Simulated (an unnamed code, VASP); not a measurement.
# Cs3TlBr6 at 2 levels of theory: results, times and hardware

The system is a crystal of composition Cs3TlBr6. A relaxation of cell and atoms at the r²SCAN+rVV10 level (10 atoms, 4×4×4 k mesh) took 72 s in the unnamed code, on 4 threads of an Arm Neoverse V2.

Starting cell: 10 atoms, space group I4/mmm, edges of 8.760 Å, angles of 122.1°, 122.1° and 86.4°, 45.92 Å³ per atom. Relaxation of cell and atoms, run with the unnamed code. Settings: plane waves to 500 eV with PAW; a 4×4×4 k mesh; no spin polarisation. r²SCAN+rVV10 took 72 s on 4 threads of an Arm Neoverse V2. Result: relaxed volume 46.28 Å³/atom, gap 0.91 eV.

The cell is the same as at the start above. Single point with forces and stress, run with VASP 6.6.1. Settings: plane waves to 500 eV with PAW (Br, Cs_sv, Tl_d); a 4×4×4 k mesh; no spin polarisation; PBEsol. Result: gap 0.49 eV, pressure 0.0 GPa.

The r²SCAN+rVV10 run was launched with `dft run input.yaml --threads 4 --pin off --max-ram 4608MiB --backend cpu --events-out ev --progress --plain --runs-dir out`.

Times are wall-clock times, each measured once on a host shared with other jobs, which makes it rough. The times of the unnamed code are those of a development build of December 2026. Gaps are read on the k mesh, which can miss the band edges. Results belong to these settings; their convergence is not shown here.
